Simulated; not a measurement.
# CH4LiNSi: results and run times by method

CH4LiNSi has 8 atoms, and is taken here as neutral and with spin multiplicity 1. A run at the CCSD(T)/def2-TZVPP level (179 basis functions) finished in 33 s, on 2 threads of an Arm Neoverse V1. Every run below took under a minute.

Neighbour distances include: Si–C 1.84 Å, C–N 1.32 Å, Li–N 1.76 Å, Li–C 2.21 Å. Single points, computed with an electronic-structure code. Settings: def2-TZVPP (179 functions). Each run used 2 threads of an Arm Neoverse V1.
- PBE-D4: 1.9 s; energy −391.99852 hartree
- r²SCAN-D4: 4.2 s; energy −392.19767 hartree
- B3LYP-D4: 2.9 s; energy −392.32544 hartree
- PBE0-D4: 2.6 s; energy −392.02947 hartree, HOMO–LUMO gap 2.88 eV
- ωB97M-V: 9.0 s; energy −392.20563 hartree
- CCSD(T) (7 frozen orbitals): 33 s; energy −391.61934 hartree, correlation energy −0.60193 hartree

At the same numerical settings on the same kind of machine, r²SCAN-D4 took about 2.2 times as long as PBE-D4, ωB97M-V about 4.6 times and CCSD(T) about 17 times.

The CCSD(T) run was launched with `dft run in.yaml --threads 2 --pin off --events-out ev --progress --plain --max-ram 4352MiB`.

Each time is the wall time of a single run on a host shared with other jobs, which makes it rough. The program was a development build of December 2026, and later builds may differ in speed. Unless noted, its times include a search for a lower state from other starts. Results belong to these settings; their convergence is not shown here.
